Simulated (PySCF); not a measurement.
# Timings for C9H12N2: mPW1PW91 and PBE0

C9H12N2 (SMILES C#Cc1cc(CCC)nn1C) has 23 atoms, and is taken here as neutral and with spin multiplicity 1. An NMR calculation at the PBE0/pcSseg-1 level (247 basis functions) took 62 s in PySCF, on 2 threads of an Intel Xeon Platinum 8259CL (Cascade Lake).

Neighbour distances: N–N 1.33 Å, C–N 1.33 to 1.44 Å, C–C 1.21 to 1.53 Å, C–H 1.07 to 1.10 Å. NMR calculations, computed with PySCF 2.14.0 (with in-house routines). Settings: pcSseg-1 (247 functions); density fitting. Each one ran with 2 threads of an Intel Xeon Platinum 8259CL (Cascade Lake).
- PBE0 (also field gradients): 62 s; mean C shielding 108.6 ppm, mean H shielding 28.62 ppm, HOMO–LUMO gap 6.06 eV
- mPW1PW91: 50 s; mean C shielding 107.7 ppm, mean H shielding 28.68 ppm, HOMO–LUMO gap 6.06 eV

No cost ratio is given, since the runs differ in settings.

Each time is the wall time of a single run on a shared host, where other jobs can slow it. Results belong to these settings; their convergence is not shown here.
